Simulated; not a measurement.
# How long does PBE0 take for CH6BSi?

CH6BSi (SMILES BC[SiH2+]) has 9 atoms, and is taken here with a charge of +1 and with spin multiplicity 1. A geometry optimisation at the PBE0-D4/def2-TZVP level (135 basis functions) finished in 47 s, on 2 threads of an Arm Neoverse V1. Every run below took under a minute.

Neighbour distances include: Si–C 1.86 Å, B–C 1.60 Å, Si–H 1.46 Å, C–H 1.10 Å. Single points, run with an electronic-structure code. Each one ran with 1 thread of an Intel Xeon at 2.5 GHz (Skylake/Cascade Lake).

| Method | Basis | Energy (hartree) | Wall time | Notes |
| --- | --- | --- | --- | --- |
| r²SCAN-D4 | def2-SVP (76 functions) | −355.48844 | 3.6 s | no search from other starts |
| HF | STO-3G (25 functions) | −350.64501 | 0.50 s |  |

No cost ratio is given, since the runs differ in settings.

Neighbour distances at the start include: Si–C 1.86 Å, B–C 1.60 Å, Si–H 1.46 Å, C–H 1.10 Å. Geometry optimisation, run with an electronic-structure code. Settings: def2-TZVP (135 functions). PBE0-D4 took 47 s on 2 threads of an Arm Neoverse V1. Result: energy −355.54772 hartree.

The PBE0-D4/def2-TZVP run was launched with `dft run in.yaml --threads 2 --pin off --events-out ev --progress --plain --max-ram 4352MiB`.

Each time is the wall time of a single run on a shared host, where other jobs can slow it. The times of the program are those of a development build of December 2026. Unless noted, its times include a search for a lower state from other starts. Results belong to these settings; their convergence is not shown here.
